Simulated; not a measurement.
# Cr3: results and run times by method

Cr3 has 3 atoms, and is taken here as neutral and with spin multiplicity 7, which need not be its ground state. A run at the RPA@PBE/def2-TZVP level (135 basis functions) took 5.5 s, on 4 threads of an Arm Neoverse V1, building on an earlier run. Every run below took under a minute.

Neighbour distances: Cr–Cr 2.56 to 3.13 Å. Single points, run with an electronic-structure code. Settings: def2-TZVP (135 functions); unrestricted; no search from other starts; started from an earlier run. Hardware for each run: 4 threads of an Arm Neoverse V1.

| Method | Energy (hartree) | Correlation energy (hartree) | Dipole (D) | Wall time | Notes |
| --- | --- | --- | --- | --- | --- |
| LDA | −3126.61351 | – | – | 1.6 s |  |
| PBE-D4 | −3132.68354 | – | 0.33 | 3.1 s | also forces |
| r²SCAN-D4 | −3133.30408 | – | – | 7.5 s |  |
| HF | −3129.97611 | – | – | 3.8 s |  |
| HSE06-D4 | −3132.71605 | – | – | 5.5 s |  |
| PBE0-D4 | −3132.73665 | – | – | 5.5 s |  |
| r²SCAN0-D4 | −3133.22103 | – | – | 10 s |  |
| B2PLYP | −3132.74207 | – | – | 7.0 s | 15 frozen orbitals |
| RPA@PBE | −3131.46209 | −1.65542 | – | 5.5 s | 15 frozen orbitals |

No ratio to PBE-D4 is drawn for the higher levels, since the runs differ in settings. ⟨S²⟩ of the unrestricted determinant reaches 17.30, against 12.00 for a pure spin state.

The RPA@PBE run was launched with `dft run in.yaml --threads 4 --pin off --events-out ev --progress --plain --max-ram 3916MiB`.

Each time is the wall time of a single run on a host shared with other jobs, which makes it rough. The program was a development build of December 2026, and later builds may differ in speed. The results hold for the settings shown, and need not be converged.
